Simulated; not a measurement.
# How long does CCSD(T) take for MgH2O?

MgH2O (SMILES [OH][MgH]) has 4 atoms, and is taken here as neutral and with spin multiplicity 3, which need not be its ground state. A run at the CCSD(T)/def2-TZVP level (75 basis functions) took 6.0 s, on 2 threads of an Arm Neoverse V2. Every run below took under ten seconds.

Neighbour distances: Mg–O 1.85 Å, Mg–H 2.15 Å, O–H 0.96 Å. Single point, computed with an electronic-structure code. Settings: def2-TZVP (75 functions); unrestricted. CCSD(T) (2 frozen orbitals) took 6.0 s on 2 threads of an Arm Neoverse V2. Result: energy −276.05054 hartree, correlation energy −0.45444 hartree.

Another geometry was used too. Neighbour distances: Mg–O 1.76 Å, Mg–H 1.69 Å, O–H 0.95 Å. Single point, computed with an electronic-structure code. Settings: def2-TZVPD (93 functions); unrestricted. PBE0 took 3.6 s on 2 threads of an Arm Neoverse V2. Result: energy −276.17716 hartree.

The CCSD(T)/def2-TZVP run was launched with `dft run input.yaml --threads 2 --pin off --max-ram 5220MiB --events-out events.jsonl --progress --plain --runs-dir runs`.

Each time is the wall time of a single run on a shared host, where other jobs can slow it. The times of the program are those of a development build of December 2026. Unless noted, its times include a search for a lower state from other starts. The results hold for the settings shown, and need not be converged.
